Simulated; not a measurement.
# The cost of calculations on C4H5Ga

C4H5Ga has 10 atoms, and is taken here as neutral and with spin multiplicity 1. A run at the CCSD(T)/def2-SVP level (113 basis functions) took 9.3 s, on 2 threads of an Intel Xeon Platinum 8488C (Sapphire Rapids). Every run below took under ten seconds.

Neighbour distances: Ga–C 2.06 Å, C–C 1.34 to 1.46 Å, C–H 1.09 to 1.10 Å. Single points, run with an electronic-structure code. Hardware for each run: 2 threads of an Intel Xeon Platinum 8488C (Sapphire Rapids).
- PBE0 (def2-TZVPD, 247 functions; also forces): 7.2 s; energy −2079.83006 hartree, HOMO–LUMO gap 4.36 eV, dipole 0.35 D
- MP2 (def2-TZVPP, 242 functions; 13 frozen orbitals): 6.9 s; energy −2078.47038 hartree, correlation energy −0.84107 hartree
- CCSD(T) (def2-SVP, 113 functions; 13 frozen orbitals): 9.3 s; energy −2077.99626 hartree, correlation energy −0.78664 hartree

No ratio to PBE0/def2-TZVPD is drawn for MP2/def2-TZVPP or CCSD(T)/def2-SVP, since the runs differ in settings.

Another geometry was used too. Neighbour distances: Ga–C 2.19 Å, C–C 1.33 to 1.44 Å, C–H 1.08 to 1.09 Å. Single point, computed with an electronic-structure code. Settings: def2-SVP (113 functions); no search from other starts. r²SCAN-D4 took 1.2 s on 2 threads of an Intel Xeon Platinum 8488C (Sapphire Rapids). Result: energy −2079.74630 hartree.

The CCSD(T)/def2-SVP run was launched with `dft run input.yaml --threads 2 --pin off --max-ram 4350MiB --events-out events.jsonl --progress --plain --runs-dir runs`.

Each time is the wall time of a single run on a shared host, where other jobs can slow it. The program was a development build of December 2026, and later builds may differ in speed. Unless noted, its times include a search for a lower state from other starts. Results belong to these settings; their convergence is not shown here.
